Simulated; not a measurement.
# C4H5N3Si at 2 levels of theory: results, times and hardware

C4H5N3Si (SMILES N#Cc1cncn1[SiH3]) has 13 atoms, and is taken here as neutral and with spin multiplicity 3, which need not be its ground state. A run at the PBE0/def2-SVPD level (204 basis functions) took 12 s, on 2 threads of an Intel Xeon 6975P-C (Granite Rapids).

Neighbour distances include: Si–N 1.80 Å, C–N 1.17 to 1.40 Å, C–C 1.39 to 1.41 Å, Si–H 1.48 to 1.49 Å. Single point, computed with an electronic-structure code. Settings: def2-SVPD (204 functions); unrestricted. PBE0 took 12 s on 2 threads of an Intel Xeon 6975P-C (Granite Rapids). Result: energy −608.24027 hartree.

Another geometry was used too. Neighbour distances include: Si–N 1.76 Å, C–N 1.15 to 1.38 Å, C–C 1.38 to 1.40 Å, Si–H 1.46 Å. Single point, computed with an electronic-structure code. Settings: def2-SVP (141 functions); unrestricted; no search from other starts. r²SCAN-D4 took 5.7 s on 2 threads of an Intel Xeon 6975P-C (Granite Rapids). Result: energy −608.50491 hartree.

The PBE0/def2-SVPD run was launched with `dft run input.yaml --threads 2 --pin off --max-ram 5220MiB --events-out events.jsonl --progress --plain --runs-dir runs`.

Each time is the wall time of a single run on a shared host, where other jobs can slow it. The program was a development build of December 2026, and later builds may differ in speed. Unless noted, its times include a search for a lower state from other starts. Results belong to these settings; their convergence is not shown here.
